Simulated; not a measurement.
# The cost of calculations on AlGeSi2

AlGeSi2 (SMILES [Si]1[Al]2[Si]=[Ge]12) has 4 atoms, and is taken here as neutral and with spin multiplicity 2. A run at the r²SCAN-D4/def2-SVP level (86 basis functions) finished in 2.6 s, on 1 thread of an AMD EPYC 9R45 (Zen 5). Every run below took under ten seconds.

Neighbour distances: Ge–Si 2.41 Å, Al–Ge 2.90 Å, Al–Si 2.36 Å. Single points, run with an electronic-structure code. Settings: unrestricted. Hardware for each run: 1 thread of an AMD EPYC 9R45 (Zen 5).

| Method | Basis | Energy (hartree) | Wall time | Notes |
| --- | --- | --- | --- | --- |
| r²SCAN-D4 | def2-SVP (86 functions) | −2897.75029 | 2.6 s | no search from other starts |
| HF | STO-3G (45 functions) | −2861.77170 | 5.1 s |  |

No cost ratio is given, since the runs differ in settings. ⟨S²⟩ of the unrestricted determinant reaches 2.63, against 0.75 for a pure spin state.

The r²SCAN-D4/def2-SVP run was launched with `dft run input.yaml --threads 1 --pin off --max-ram 2610MiB --events-out events.jsonl --progress --plain --runs-dir runs`.

Each time is the wall time of a single run on a shared host, where other jobs can slow it. The times of the program are those of a development build of December 2026. Unless noted, its times include a search for a lower state from other starts. The results hold for the settings shown, and need not be converged.
